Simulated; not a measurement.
# The cost of calculations on CH6InSi2

CH6InSi2 has 10 atoms, and is taken here with a charge of +1 and with spin multiplicity 1. A run at the CCSD(T)/def2-SVP level (106 basis functions) took 9.3 s, on 2 threads of an Intel Xeon Platinum 8259CL (Cascade Lake). Every run below took under a minute.

Neighbour distances: Si–C 1.74 to 1.88 Å, Si–H 1.48 to 1.52 Å, C–H 1.10 Å. No bond of normal length joins CH6Si2 and In, which come within 2.59 Å. Single points, computed with an electronic-structure code. Settings: core potential. Hardware for each run: 2 threads of an Intel Xeon Platinum 8259CL (Cascade Lake).
- PBE0 (def2-TZVPD, 233 functions; also forces): 12 s; energy −810.31791 hartree, HOMO–LUMO gap 4.86 eV
- MP2 (def2-TZVPP, 249 functions; 15 frozen orbitals): 9.6 s; energy −808.92000 hartree, correlation energy −0.67270 hartree
- CCSD(T) (def2-SVP, 106 functions; 15 frozen orbitals): 9.3 s; energy −808.46187 hartree, correlation energy −0.46801 hartree

No ratio to PBE0/def2-TZVPD is drawn for MP2/def2-TZVPP or CCSD(T)/def2-SVP, since the runs differ in settings.

Another geometry was used too. Neighbour distances: Si–C 1.77 to 1.86 Å, Si–H 1.45 to 1.55 Å, C–H 1.08 Å. No bond of normal length joins CH6Si2 and In, which come within 2.71 Å. Single point, run with an electronic-structure code. Settings: def2-SVP (106 functions); no search from other starts; core potential. r²SCAN-D4 took 2.2 s on 2 threads of an Intel Xeon Platinum 8259CL (Cascade Lake). Result: energy −810.33055 hartree, HOMO–LUMO gap 2.46 eV.

The CCSD(T)/def2-SVP run was launched with `dft run input.yaml --threads 2 --pin off --max-ram 4350MiB --events-out events.jsonl --progress --plain --runs-dir runs`.

Times are wall-clock times, each measured once on a host shared with other jobs, which makes it rough. The program was a development build of December 2026, and later builds may differ in speed. Unless noted, its times include a search for a lower state from other starts. Results belong to these settings; their convergence is not shown here.
